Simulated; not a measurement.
# The cost of calculations on C4H8Cl

C4H8Cl (SMILES C[CH]CCCl) has 13 atoms, and is taken here as neutral and with spin multiplicity 2. A run at the r²SCAN-D4/def2-SVP level (114 basis functions) took 9.7 s, on 2 threads of an Intel Xeon at 2.5 GHz (Skylake/Cascade Lake). Every run below took under ten seconds.

Neighbour distances: C–Cl 1.79 Å, C–C 1.48 to 1.54 Å, C–H 1.08 to 1.10 Å. Single points, run with an electronic-structure code. Settings: unrestricted. Each run used 2 threads of an Intel Xeon at 2.5 GHz (Skylake/Cascade Lake).

| Method | Basis | Energy (hartree) | Wall time | Notes |
| --- | --- | --- | --- | --- |
| r²SCAN-D4 | def2-SVP (114 functions) | −616.99865 | 9.7 s | no search from other starts |
| HF | STO-3G (37 functions) | −608.82556 | 1.5 s |  |

No cost ratio is given, since the runs differ in settings.

The r²SCAN-D4/def2-SVP run was launched with `dft run input.yaml --threads 2 --pin off --max-ram 4350MiB --events-out events.jsonl --progress --plain --runs-dir runs`.

Each time is the wall time of a single run on a host shared with other jobs, which makes it rough. The program was a development build of December 2026, and later builds may differ in speed. Unless noted, its times include a search for a lower state from other starts. Results belong to these settings; their convergence is not shown here.
